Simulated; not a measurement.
# Timings for C2H4BrFSi: PBE, CCSD(T) and more

C2H4BrFSi (SMILES FC(Br)=C[SiH3]) has 9 atoms, and is taken here as neutral and with spin multiplicity 1. A run at the CCSD(T)/def2-TZVPP level (239 basis functions) needed 1.8 min, on 4 threads of an Intel Xeon Platinum 8488C (Sapphire Rapids).

Neighbour distances include: C–Br 1.88 Å, Si–C 1.87 Å, C–F 1.33 Å, C–C 1.32 Å. Single points, run with an electronic-structure code. Each one ran with 4 threads of an Intel Xeon Platinum 8488C (Sapphire Rapids).

| Method | Basis | Energy (hartree) | Correlation energy (hartree) | HOMO–LUMO gap (eV) | Dipole (D) | Wall time | Notes |
| --- | --- | --- | --- | --- | --- | --- | --- |
| PBE-D4 | def2-TZVPP (239 functions) | −3041.43251 | – | 4.72 | 0.88 | 1.7 s | also forces |
| r²SCAN-D4 | def2-TZVPP (239 functions) | −3042.03211 | – | 5.14 | 0.94 | 2.8 s | also forces |
| PBE0-D4 | def2-TZVPP (239 functions) | −3041.55381 | – | 6.80 | – | 2.3 s |  |
| ωB97M-V | def2-TZVPP (239 functions) | −3041.93264 | – | 11.01 | 1.01 | 7.5 s | also forces |
| ωB97X-V | def2-TZVPP (239 functions) | −3041.82086 | – | 11.24 | – | 5.5 s |  |
| B2PLYP | def2-TZVPP (239 functions) | −3041.53081 | – | – | – | 4.3 s | 17 frozen orbitals |
| MP2 | def2-QZVPP (450 functions) | −3040.30388 | −1.33799 | – | – | 17 s | 17 frozen orbitals |
| CCSD(T) | def2-TZVPP (239 functions) | −3039.93953 | −1.03969 | – | – | 1.8 min | 17 frozen orbitals |

On like hardware and at like settings, r²SCAN-D4/def2-TZVPP took about 1.6 times as long as PBE-D4/def2-TZVPP, and ωB97M-V/def2-TZVPP about 4.4 times. No ratio to PBE-D4/def2-TZVPP is drawn for the other higher levels, since the runs differ in settings.

The CCSD(T)/def2-TZVPP run was launched with `dft run in.yaml --threads 4 --pin off --events-out ev --progress --plain --max-ram 10444MiB`.

Each time is the wall time of a single run on a host shared with other jobs, which makes it rough. The program was a development build of December 2026, and later builds may differ in speed. Unless noted, its times include a search for a lower state from other starts. The results hold for the settings shown, and need not be converged.
